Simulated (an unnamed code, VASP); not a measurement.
# What PBE and r²SCAN cost for LiF

The system is a crystal of composition LiF. A run at the r²SCAN level (4 atoms, 8×8×6 k mesh) needed 40 s in VASP, with 1 MPI rank on an Intel Xeon 6975P-C (Granite Rapids).

Starting cell: 4 atoms, space group Fmmm, edges of 3.850, 3.807 and 3.747 Å, angles of 61.3°, 60.1° and 58.6°, 9.70 Å³ per atom. Relaxation of cell and atoms, computed with the unnamed code. Settings: plane waves to 420 eV with PAW; a 6×6×6 k mesh; no spin polarisation; PBE. Result: relaxed volume 15.09 Å³/atom, gap 6.46 eV.

Another cell: 4 atoms, space group I4/mmm, edges of 2.878, 2.878 and 3.939 Å, angles of 90°, 8.16 Å³ per atom. Single point with forces, stress and fields on a grid, run with VASP 6.6.1. Settings: plane waves to 520 eV with PAW (F, Li_sv); an 8×8×6 k mesh; no spin polarisation. r²SCAN took 40 s with 1 MPI rank on an Intel Xeon 6975P-C (Granite Rapids). Result: gap 10.25 eV.

The time of r²SCAN includes a first step with PBE, which took 9.2 s.

Each step of the r²SCAN run was launched with `mpirun -np 1 vasp_std > vasp.out`.

Each time is the wall time of a single run on a host shared with other jobs, which makes it rough. The unnamed code was a development build of December 2026. Gaps are read on the k mesh, which can miss the band edges. The results hold for the settings shown, and need not be converged.
